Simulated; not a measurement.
Timings for Ge2SiH3Cl: MP2 and CCSD(T)

Ge2SiH3Cl (SMILES Cl[SiH]1[Ge][GeH2]1) has 7 atoms, and is taken here as neutral and with spin multiplicity 1. A run at the CCSD(T)/def2-SVP level (115 basis functions) took 12 s, on 2 threads of an Intel Xeon 6975P-C (Granite Rapids). Every run below took under a minute.

Neighbour distances include: Ge–Ge 2.35 Å, Ge–Si 2.31 to 2.77 Å, Si–Cl 2.08 Å, Ge–H 1.54 to 1.55 Å. Single points, run with an electronic-structure code. Each one ran with 2 threads of an Intel Xeon 6975P-C (Granite Rapids).

Method   Basis                       Energy (hartree)  Correlation energy (hartree)  Wall time  Notes
MP2      def2-TZVPP (222 functions)  −4901.72394       −0.80598                      7.8 s      28 frozen orbitals
CCSD(T)  def2-SVP (115 functions)    −4900.85587       −0.73010                      12 s       28 frozen orbitals

No cost ratio is given, since the runs differ in settings.

The CCSD(T)/def2-SVP run was launched with:
    dft run input.yaml --threads 2 --pin off --max-ram 4350MiB --events-out events.jsonl --progress --plain --runs-dir runs

Times are wall-clock times, each measured once on a shared host, where other jobs can slow it. The times of the program are those of a development build of December 2026. Unless noted, its times include a search for a lower state from other starts. Results belong to these settings; their convergence is not shown here.
